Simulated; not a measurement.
# What PBE and CCSD(T) cost for SiH2SeO

SiH2SeO has 5 atoms, and is taken here as neutral and with spin multiplicity 1. A run at the CCSD(T)/def2-TZVPP level (149 basis functions) needed 32 s, on 2 threads of an Arm Neoverse V1. Every run below took under a minute.

Neighbour distances: Si–Se 2.10 Å, O–H 0.96 to 0.97 Å. No bond of normal length joins H2O and SiSe, which come within 2.27 Å. Single points, run with an electronic-structure code. Settings: def2-TZVPP (149 functions). Hardware for each run: 2 threads of an Arm Neoverse V1.
- PBE-D4: 1.5 s; energy −2766.95604 hartree
- r²SCAN-D4: 4.0 s; energy −2767.45839 hartree
- B3LYP-D4: 2.5 s; energy −2767.59903 hartree
- PBE0-D4: 2.4 s; energy −2767.05153 hartree, HOMO–LUMO gap 4.76 eV
- ωB97M-V: 9.0 s; energy −2767.36087 hartree
- CCSD(T) (15 frozen orbitals): 32 s; energy −2765.52675 hartree, correlation energy −0.66629 hartree

On like hardware and at like settings, r²SCAN-D4 took about 2.7 times as long as PBE-D4, ωB97M-V about 6.0 times and CCSD(T) about 21 times.

The CCSD(T) run was launched with `dft run in.yaml --threads 2 --pin off --events-out ev --progress --plain --max-ram 4352MiB`.

Each time is the wall time of a single run on a shared host, where other jobs can slow it. The program was a development build of December 2026, and later builds may differ in speed. Unless noted, its times include a search for a lower state from other starts. Results belong to these settings; their convergence is not shown here.
